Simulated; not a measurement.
# Timings for GePH5S: HF and ωB97

GePH5S (SMILES [PH2][GeH2][SH]) has 8 atoms, and is taken here as neutral and with spin multiplicity 3, which need not be its ground state. A run at the ωB97/6-31G* level (78 basis functions) took 33 s, on 2 threads of an Arm Neoverse V1.

Neighbour distances include: Ge–S 2.23 Å, Ge–P 2.32 Å, Ge–H 1.54 Å, S–H 1.34 Å. Single point with forces, computed with an electronic-structure code. Settings: 6-31G* (78 functions); restricted open-shell. ωB97 took 33 s on 2 threads of an Arm Neoverse V1. Result: energy −2819.19087 hartree, dipole 2.46 D.

Another geometry was used too. Neighbour distances include: Ge–S 2.34 Å, Ge–P 2.23 Å, Ge–H 1.45 to 1.79 Å, S–H 1.13 Å. No bond of normal length joins GePH4S and H, which come within 1.67 Å. The geometry need not be a minimum. Single point with forces, computed with an electronic-structure code. Settings: cc-pVTZ (181 functions); unrestricted. HF took 76 s on 2 threads of an Arm Neoverse V1. Result: energy −2816.37913 hartree, dipole 1.44 D.

The ωB97/6-31G* run was launched with `dft run in.yaml --threads 2 --pin off --events-out ev --progress --plain --max-ram 4352MiB`.

Times are wall-clock times, each measured once on a host shared with other jobs, which makes it rough. The times of the program are those of a development build of December 2026. Unless noted, its times include a search for a lower state from other starts. Results belong to these settings; their convergence is not shown here.
